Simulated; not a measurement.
# C4H6N2S at 3 levels of theory: results, times and hardware

C4H6N2S (SMILES Cc1cncn1S) has 13 atoms, and is taken here as neutral and with spin multiplicity 1. A run at the CCSD(T)/def2-SVP level (132 basis functions) finished in 21 s, on 2 threads of an Intel Xeon Platinum 8488C (Sapphire Rapids). Every run below took under a minute.

Neighbour distances include: N–S 1.72 Å, C–N 1.31 to 1.40 Å, C–C 1.38 to 1.48 Å, S–H 1.36 Å. Single points, run with an electronic-structure code. Each one ran with 2 threads of an Intel Xeon Platinum 8488C (Sapphire Rapids).

| Method | Basis | Energy (hartree) | Correlation energy (hartree) | Wall time | Notes |
| --- | --- | --- | --- | --- | --- |
| MP2 | def2-TZVPP (312 functions) | −662.70015 | −1.22664 | 11 s | 11 frozen orbitals |
| CCSD(T) | def2-SVP (132 functions) | −662.12036 | −1.08006 | 21 s | 11 frozen orbitals |

No cost ratio is given, since the runs differ in settings.

Another geometry was used too. Neighbour distances include: N–S 1.70 Å, C–N 1.29 to 1.38 Å, C–C 1.36 to 1.48 Å, S–H 1.35 Å. Single point, computed with an electronic-structure code. Settings: def2-SVP (132 functions); no search from other starts. r²SCAN-D4 took 1.9 s on 2 threads of an Intel Xeon Platinum 8488C (Sapphire Rapids). Result: energy −663.21244 hartree, HOMO–LUMO gap 4.67 eV.

The CCSD(T)/def2-SVP run was launched with `dft run input.yaml --threads 2 --pin off --max-ram 5220MiB --events-out events.jsonl --progress --plain --runs-dir runs`.

Each time is the wall time of a single run on a host shared with other jobs, which makes it rough. The program was a development build of December 2026, and later builds may differ in speed. Unless noted, its times include a search for a lower state from other starts. The results hold for the settings shown, and need not be converged.
